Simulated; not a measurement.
# Ga4AsP3 at 4 levels of theory: results, times and hardware

The system is a crystal of composition Ga4AsP3. A run at the HSE06 level (8 atoms, 4×4×4 k mesh) needed 2.6 min, on 4 threads of an Arm Neoverse V2.

Cell: 8 atoms, space group I-42m, edges of 6.740 Å, angles of 131.8°, 131.8° and 70.5°, 20.84 Å³ per atom. Single points with forces, stress and bands on a path, run with an electronic-structure code. Settings: no spin polarisation. Hardware for each run: 4 threads of an Arm Neoverse V2.
- PBE (plane waves to 420 eV with PAW; 6×6×6 mesh): 13 s; gap 1.45 eV, pressure 2.6 GPa, largest force 0.045 eV/Å
- r²SCAN (plane waves to 500 eV with PAW; 6×6×6 mesh): 15 s; gap 1.70 eV, pressure 0.0 GPa, largest force 0.002 eV/Å
- HSE06 (plane waves to 420 eV with PAW; 4×4×4 mesh; also fields on a grid): 2.6 min; gap 2.07 eV, pressure 0.6 GPa, largest force 0.005 eV/Å
- PBE0 (plane waves to 420 eV with PAW; 4×4×4 mesh): 2.5 min; gap 2.72 eV, pressure 0.4 GPa, largest force 0.005 eV/Å

No ratio to PBE is drawn for r²SCAN, HSE06 or PBE0, since the runs differ in settings.

Starting cell: 8 atoms, space group I-42m, edges of 6.813 Å, angles of 131.8°, 131.8° and 70.5°, 21.53 Å³ per atom. Relaxation of cell and atoms, run with an electronic-structure code. Settings: plane waves to 500 eV with PAW; a 6×6×6 k mesh; no spin polarisation. r²SCAN took 51 s on 4 threads of an Arm Neoverse V2. Result: relaxed volume 20.84 Å³/atom, gap 1.70 eV.

The HSE06 run was launched with `dft run input.yaml --threads 4 --pin off --max-ram 6451MiB --backend cpu --events-out ev --progress --plain --runs-dir out`.

Each time is the wall time of a single run on a shared host, where other jobs can slow it. The times of the program are those of a development build of December 2026. Gaps are read on the k mesh, which can miss the band edges. The results hold for the settings shown, and need not be converged.
